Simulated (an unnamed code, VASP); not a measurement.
# How long does r²SCAN take for WAsN3?

The system is a crystal of composition WAsN3. A relaxation of cell and atoms at the r²SCAN+rVV10 level (10 atoms, 6×6×6 k mesh) finished in 89 s in the unnamed code, on 4 threads of an Arm Neoverse V1.

Starting cell: 10 atoms, space group R3m, edges of 5.780 Å, angles of 57.6°, 12.89 Å³ per atom. Relaxation of cell and atoms, computed with the unnamed code. Further output: fields on a grid. Settings: plane waves to 500 eV with PAW; a 6×6×6 k mesh; no spin polarisation. r²SCAN+rVV10 took 89 s on 4 threads of an Arm Neoverse V1. Result: relaxed volume 12.95 Å³/atom, gap 0.61 eV.

The cell is the same as at the start above. Single point with forces and stress, run with VASP 6.6.1. Settings: plane waves to 600 eV with PAW (As, N, W_sv); a 4×4×4 k mesh; no spin polarisation; PBEsol. Result: gap 0.34 eV, pressure 1.2 GPa, largest force 0.228 eV/Å.

The r²SCAN+rVV10 run was launched with `dft run input.yaml --threads 4 --pin off --max-ram 4608MiB --backend cpu --events-out ev --progress --plain --runs-dir out`.

Each time is the wall time of a single run on a shared host, where other jobs can slow it. The unnamed code was a development build of December 2026, and later builds may differ in speed. Gaps are read on the k mesh, which can miss the band edges. Results belong to these settings; their convergence is not shown here.
